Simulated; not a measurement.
# What PBEsol and r²SCAN cost for InGaP6

The system is a crystal of composition InGaP6. A relaxation of cell and atoms at the r²SCAN level (16 atoms, 6×6×6 k mesh) needed 17 min, on 2 threads of an AMD EPYC (Zen 3).

Starting cell: 16 atoms, space group R3m, edges of 7.309, 7.309 and 7.843 Å, angles of 62.2°, 62.2° and 60°, 19.12 Å³ per atom. Relaxation of cell and atoms, computed with an electronic-structure code. Settings: plane waves to 500 eV with PAW; a 6×6×6 k mesh; no spin polarisation. r²SCAN took 17 min on 2 threads of an AMD EPYC (Zen 3). Result: relaxed volume 19.30 Å³/atom, no gap.

Starting cell: 16 atoms, space group R-3m, edges of 7.254, 7.254 and 7.656 Å, angles of 61.7°, 61.7° and 60°, 18.26 Å³ per atom. Relaxation of cell and atoms, computed with an electronic-structure code. Settings: plane waves to 420 eV with PAW; a 6×6×6 k mesh; no spin polarisation. PBEsol took 3.0 min on 2 threads of an Arm Neoverse V1. Result: relaxed volume 18.21 Å³/atom, no gap.

The r²SCAN run was launched with `dft run input.yaml --threads 2 --pin off --max-ram 5120MiB --backend cpu --events-out ev --progress --plain --runs-dir out`.

Times are wall-clock times, each measured once on a shared host, where other jobs can slow it. The program was a development build of December 2026, and later builds may differ in speed. The results hold for the settings shown, and need not be converged.
